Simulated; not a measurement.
# The cost of calculations on CCl2Li

CCl2Li has 4 atoms, and is taken here with a charge of +1 and with spin multiplicity 1. A run at the CCSD(T)/def2-TZVPP level (134 basis functions) took 32 s, on 1 thread of an Intel Xeon at 2.5 GHz (Skylake/Cascade Lake).

Neighbour distances: C–Cl 1.76 Å, Li–Cl 2.52 Å. Single points, run with an electronic-structure code. Hardware for each run: 1 thread of an Intel Xeon at 2.5 GHz (Skylake/Cascade Lake).
- PBE0 (def2-TZVPD, 146 functions; also forces): 10 s; energy −965.37461 hartree, HOMO–LUMO gap 4.44 eV
- CCSD(T) (def2-TZVPP, 134 functions; 11 frozen orbitals): 32 s; energy −964.66902 hartree, correlation energy −0.61969 hartree

No ratio is drawn from the two times, since the runs differ in settings.

Another geometry was used too. Neighbour distances: C–Cl 1.64 Å, Li–Cl 2.31 to 2.32 Å. Single point, computed with an electronic-structure code. Settings: def2-SVP (59 functions); no search from other starts. r²SCAN-D4 took 2.2 s on 1 thread of an Intel Xeon at 2.5 GHz (Skylake/Cascade Lake). Result: energy −965.27209 hartree.

The CCSD(T)/def2-TZVPP run was launched with `dft run input.yaml --threads 1 --pin off --max-ram 2610MiB --events-out events.jsonl --progress --plain --runs-dir runs`.

Each time is the wall time of a single run on a shared host, where other jobs can slow it. The times of the program are those of a development build of December 2026. Unless noted, its times include a search for a lower state from other starts. The results hold for the settings shown, and need not be converged.
